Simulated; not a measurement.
# How long does CCSD(T) take for C6H6F2OZr?

C6H6F2OZr has 16 atoms, and is taken here as neutral and with spin multiplicity 1. A run at the CCSD(T)/def2-SVP level (187 basis functions) finished in 16 s, on one NVIDIA H100 GPU and 5 threads of an AMD EPYC 7R13 (Zen 3).

Neighbour distances include: Zr–F 1.91 Å, Zr–O 1.91 Å, Zr–C 2.21 to 3.11 Å, C–C 1.39 to 1.40 Å. Single points, run with an electronic-structure code. Settings: core potential. Hardware for each run: one NVIDIA H100 GPU and 5 threads of an AMD EPYC 7R13 (Zen 3).

| Method | Basis | Energy (hartree) | Correlation energy (hartree) | HOMO–LUMO gap (eV) | Dipole (D) | Wall time | Notes |
| --- | --- | --- | --- | --- | --- | --- | --- |
| LDA | def2-TZVPP (419 functions) | −550.62818 | – | 4.04 | – | 12 s |  |
| BLYP-D4 | def2-TZVPP (419 functions) | −554.56584 | – | 4.14 | – | 6.0 s |  |
| B97M-V | def2-TZVPP (419 functions) | −554.60545 | – | 4.51 | – | 9.0 s |  |
| r²SCAN-D4 | def2-TZVPP (419 functions) | −554.45227 | – | 4.52 | 2.28 | 8.5 s | also forces |
| HSE06-D4 | def2-TZVPP (419 functions) | −554.09463 | – | 5.23 | – | 11 s |  |
| PBE0-D4 | def2-TZVPP (419 functions) | −554.12109 | – | 6.00 | – | 11 s |  |
| r²SCANh-D4 | def2-TZVPP (419 functions) | −554.40734 | – | 5.19 | – | 11 s |  |
| B2PLYP | def2-TZVPP (419 functions) | −554.23552 | – | – | – | 13 s | 9 frozen orbitals |
| CCSD(T) | def2-SVP (187 functions) | −552.49931 | −1.67791 | – | – | 16 s | 9 frozen orbitals |

No ratio to LDA/def2-TZVPP is drawn for the higher levels, because of different settings or a GPU on a shared host. A busy host probably lengthened several of these runs.

The CCSD(T)/def2-SVP run was launched with `dft run in.yaml --threads 5 --pin off --events-out ev --progress --plain --max-ram 66560MiB --backend cuda --devices 0, --max-vram 37GiB`.

Each time is the wall time of a single run on a host shared with other jobs, which makes it rough. Other jobs may have used the GPU too. The program was a development build of December 2026, and later builds may differ in speed. Unless noted, its times include a search for a lower state from other starts. The results hold for the settings shown, and need not be converged.
